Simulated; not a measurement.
# Timings for HfZn35O36: PBE, HSE06 and more

The system is a supercell of composition HfZn35O36. A run at the HSE06 level (72 atoms, 1×1×1 k mesh) finished in 42 s, on 8 threads of an AMD EPYC 9R45 (Zen 5), building on an earlier run. Every run below took under a minute.

Cell: 72 atoms, edges of 9.840, 9.840 and 10.588 Å, angles of 90°, 90° and 120°, 12.33 Å³ per atom. Single points with forces, run with an electronic-structure code. Settings: no spin polarisation. Each run used 8 threads of an AMD EPYC 9R45 (Zen 5).

| Method | Basis | k mesh | Gap (eV) | Largest force (eV/Å) | Wall time | Notes |
| --- | --- | --- | --- | --- | --- | --- |
| PBE | PAW (an earlier set), 420 eV | 2×2×2 shifted | 0.71 | 0.065 | 21 s | started from an earlier run; also populations and analysis of states |
| r²SCAN | PAW (an earlier set), 500 eV | 2×2×2 shifted | 0.74 | 0.099 | 38 s |  |
| HSE06 | PAW (an earlier set), 420 eV | 1×1×1 | 2.78 | 0.223 | 42 s | started from an earlier run; also populations and analysis of states |

No ratio to PBE is drawn for r²SCAN or HSE06, since the runs differ in settings. At one k point in this cell, the results of HSE06 may be off.

The HSE06 run was launched with `dft run input.yaml --threads 8 --pin off --max-ram 19783MiB --backend cpu --events-out ev --progress --plain --runs-dir out`.

Each time is the wall time of a single run on a shared host, where other jobs can slow it. The program was a development build of December 2026, and later builds may differ in speed. Gaps lie between the cell's highest filled and lowest empty level on the k mesh. The 1×1×1 mesh is coarse, and a denser one would cost more. The results hold for the settings shown, and need not be converged.
